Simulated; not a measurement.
# Timings for CH3BrClInO: LDA, CCSD(T) and more

CH3BrClInO (SMILES C[O][In]([Cl])[Br]) has 8 atoms, and is taken here as neutral and with spin multiplicity 1. A run at the CCSD(T)/def2-TZVPP level (244 basis functions) needed 9.5 s, on one NVIDIA H100 GPU and 2 threads of an AMD EPYC 7R13 (Zen 3). Every run below took under a minute.

Neighbour distances include: In–Br 2.45 Å, In–Cl 2.29 Å, In–O 1.96 Å, C–O 1.41 Å. Single points, run with an electronic-structure code. Settings: core potential.

| Method | Basis | Energy (hartree) | Correlation energy (hartree) | HOMO–LUMO gap (eV) | Dipole (D) | Wall time | Hardware | Notes |
| --- | --- | --- | --- | --- | --- | --- | --- | --- |
| LDA | def2-TZVPP (244 functions) | −3333.52482 | – | 3.11 | – | 2.0 s | 2 threads, AMD EPYC 7R13 (Zen 3) |  |
| revPBE-D4 | def2-TZVPP (244 functions) | −3339.52002 | – | 3.32 | – | 3.4 s | 2 threads, AMD EPYC 7R13 (Zen 3) |  |
| B97M-V | def2-TZVPP (244 functions) | −3339.19664 | – | 3.82 | – | 16 s | 2 threads, AMD EPYC 7R13 (Zen 3) |  |
| r²SCAN-D4 | def2-TZVPP (244 functions) | −3339.76649 | – | 3.75 | 1.58 | 8.0 s | 2 threads, AMD EPYC 7R13 (Zen 3) | also forces |
| HSE06-D4 | def2-TZVPP (244 functions) | −3339.21570 | – | 4.84 | – | 7.0 s | 2 threads, AMD EPYC 7R13 (Zen 3) |  |
| PBE0-D4 | def2-TZVPP (244 functions) | −3339.22597 | – | 5.61 | – | 8.0 s | 2 threads, AMD EPYC 7R13 (Zen 3) |  |
| r²SCANh-D4 | def2-TZVPP (244 functions) | −3339.74378 | – | 4.62 | – | 10 s | 2 threads, AMD EPYC 7R13 (Zen 3) |  |
| PBE-QIDH | def2-TZVPP (244 functions) | −3338.60976 | – | – | – | 11 s | 2 threads, AMD EPYC 7R13 (Zen 3) | 20 frozen orbitals |
| MP2 | def2-QZVPP (445 functions) | −3337.55793 | −1.70484 | – | – | 7.0 s | 1 × NVIDIA H100 + 2 threads, AMD EPYC 7R13 (Zen 3) | 20 frozen orbitals |
| RPA@PBE | def2-TZVPP (244 functions) | −3337.45191 | −1.74788 | – | – | 9.5 s | 2 threads, AMD EPYC 7R13 (Zen 3) | 20 frozen orbitals |
| CCSD(T) | def2-TZVPP (244 functions) | −3336.99838 | −1.21464 | – | – | 9.5 s | 1 × NVIDIA H100 + 2 threads, AMD EPYC 7R13 (Zen 3) | 20 frozen orbitals |

With matching settings and hardware, B97M-V/def2-TZVPP took about 7.9 times as long as LDA/def2-TZVPP, HSE06-D4/def2-TZVPP about 3.5 times and PBE-QIDH/def2-TZVPP about 5.5 times. No ratio to LDA/def2-TZVPP is drawn for some of the others, because of different hardware or settings or possibly different loads on the hosts.

The CCSD(T)/def2-TZVPP run was launched with `dft run in.yaml --threads 2 --pin off --events-out ev --progress --plain --max-ram 22528MiB --backend cuda --devices 0, --max-vram 18GiB`.

Times are wall-clock times, each measured once on a host shared with other jobs, which makes it rough. Other jobs may have used the GPU too. The times of the program are those of a development build of December 2026. Unless noted, its times include a search for a lower state from other starts. The results hold for the settings shown, and need not be converged.
